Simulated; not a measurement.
# Ga48N47Cl at 3 levels of theory: results, times and hardware

The system is a supercell of composition Ga48N47Cl with a charge of +2 per cell. A run at the HSE06 level (96 atoms, 1×1×1 shifted k mesh) finished in 24 s, on one NVIDIA H100 GPU and 4 threads of an AMD EPYC 7R13 (Zen 3), building on an earlier run. Every run below took under a minute.

Cell: 96 atoms, edges of 11.150, 11.150 and 10.487 Å, angles of 90°, 90° and 120°, 11.76 Å³ per atom. Single points with forces, run with an electronic-structure code. Settings: no spin polarisation. Each run used one NVIDIA H100 GPU and 4 threads of an AMD EPYC 7R13 (Zen 3).

| Method | Basis | k mesh | Gap (eV) | Largest force (eV/Å) | Wall time | Notes |
| --- | --- | --- | --- | --- | --- | --- |
| PBE | PAW (an earlier set), 420 eV | 2×2×2 shifted | 2.59 | 0.016 | 8.9 s | started from an earlier run; also populations and analysis of states |
| r²SCAN | PAW (an earlier set), 500 eV | 1×1×1 shifted | 3.58 | 0.091 | 3.0 s |  |
| HSE06 | PAW (an earlier set), 420 eV | 1×1×1 shifted | 4.42 | 0.136 | 24 s | started from an earlier run; also populations and analysis of states |

No ratio to PBE is drawn for r²SCAN or HSE06, since the runs differ in settings.

Each time is the wall time of a single run on a host shared with other jobs, which makes it rough. Other jobs may have used the GPU too. The times of the program are those of a development build of December 2026. Gaps lie between the cell's highest filled and lowest empty level on the k mesh. The results hold for the settings shown, and need not be converged.
